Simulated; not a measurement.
# Timings for C2H2Ge: r²SCAN, CCSD(T) and more

C2H2Ge (SMILES C#[C][GeH]) has 5 atoms, and is taken here as neutral and with spin multiplicity 1. A run at the CCSD(T)/def2-TZVPP level (138 basis functions) finished in 15 s, on 2 threads of an Arm Neoverse V2. Every run below took under a minute.

Neighbour distances: Ge–C 1.94 Å, C–C 1.21 Å, Ge–H 1.63 Å, C–H 1.05 Å. Single points, computed with an electronic-structure code. Each run used 2 threads of an Arm Neoverse V2.
- r²SCAN-D4 (def2-SVP, 70 functions; no search from other starts): 0.74 s; energy −2153.92685 hartree
- HF (STO-3G, 30 functions): 0.08 s; energy −2127.57749 hartree

No cost ratio is given, since the runs differ in settings.

Another geometry was used too. Neighbour distances: Ge–C 1.92 Å, C–C 1.22 Å, Ge–H 1.59 Å, C–H 1.07 Å. Single point, run with an electronic-structure code. Settings: def2-TZVPP (138 functions). CCSD(T) (11 frozen orbitals) took 15 s on 2 threads of an Arm Neoverse V2. Result: energy −2152.76542 hartree, correlation energy −0.56997 hartree.

The CCSD(T)/def2-TZVPP run was launched with `dft run input.yaml --threads 2 --pin off --max-ram 4350MiB --events-out events.jsonl --progress --plain --runs-dir runs`.

Times are wall-clock times, each measured once on a shared host, where other jobs can slow it. The program was a development build of December 2026, and later builds may differ in speed. Unless noted, its times include a search for a lower state from other starts. The results hold for the settings shown, and need not be converged.
